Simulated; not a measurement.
# How long does CCSD(T) take for C6H6OP2?

C6H6OP2 (SMILES Cc1cpc(C=O)pc1) has 15 atoms, and is taken here as neutral and with spin multiplicity 1. A run at the CCSD(T)/def2-SVP level (164 basis functions) took 1.9 min, on 2 threads of an Intel Xeon at 2.7 GHz. Every run below took under five minutes.

Neighbour distances: C–P 1.74 to 1.77 Å, C–O 1.22 Å, C–C 1.41 to 1.51 Å, C–H 1.10 to 1.13 Å. Single points, run with an electronic-structure code. Hardware for each run: 2 threads of an Intel Xeon at 2.7 GHz.

| Method | Basis | Energy (hartree) | Correlation energy (hartree) | Wall time | Notes |
| --- | --- | --- | --- | --- | --- |
| MP2 | def2-TZVPP (385 functions) | −988.60911 | −1.48111 | 52 s | 17 frozen orbitals |
| CCSD(T) | def2-SVP (164 functions) | −987.86365 | −1.31468 | 1.9 min | 17 frozen orbitals |

No ratio is drawn from the two times, since the runs differ in settings.

Another geometry was used too. Neighbour distances: C–P 1.73 to 1.75 Å, C–O 1.21 Å, C–C 1.39 to 1.50 Å, C–H 1.08 to 1.11 Å. Single point, run with an electronic-structure code. Settings: def2-SVP (164 functions); no search from other starts. r²SCAN-D4 took 4.2 s on 2 threads of an Intel Xeon at 2.7 GHz. Result: energy −989.48905 hartree.

The CCSD(T)/def2-SVP run was launched with `dft run input.yaml --threads 2 --pin off --max-ram 5220MiB --events-out events.jsonl --progress --plain --runs-dir runs`.

Times are wall-clock times, each measured once on a host shared with other jobs, which makes it rough. The times of the program are those of a development build of December 2026. Unless noted, its times include a search for a lower state from other starts. The results hold for the settings shown, and need not be converged.
